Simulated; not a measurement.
# Timings for Al6P6H18: PBE and PBE0

Al6P6H18 has 30 atoms, and is taken here with a charge of −1 and with spin multiplicity 2. A run at the PBE0-D4/def2-TZVP level (552 basis functions) finished in 14 s, on one NVIDIA H100 GPU and 2 threads of an AMD EPYC 7R13 (Zen 3). Every run below took under a minute.

Neighbour distances: Al–P 2.36 to 2.43 Å, P–H 1.43 Å, Al–H 1.60 to 1.62 Å. Single points, run with an electronic-structure code. Settings: def2-TZVP (552 functions); unrestricted; no search from other starts; density fitting. Each one ran with one NVIDIA H100 GPU and 2 threads of an AMD EPYC 7R13 (Zen 3).
- PBE-D4 (started from an earlier run): 12 s; energy −3512.17934 hartree
- PBE0-D4: 14 s; energy −3512.51285 hartree

No ratio is drawn from the two times, since the runs differ in settings. The highest filled level lies above zero in at least one run, where the extra charge is then held only by the finite basis. A busy host probably lengthened the runs of PBE-D4 and PBE0-D4.

The PBE0-D4 run was launched with `dft run in.yaml --threads 2 --pin off --events-out ev --progress --plain --max-ram 32768MiB --backend cuda --devices 0, --max-vram 18GiB`.

Each time is the wall time of a single run on a host shared with other jobs, which makes it rough. Other jobs may have used the GPU too. The program was a development build of December 2026, and later builds may differ in speed. The results hold for the settings shown, and need not be converged.
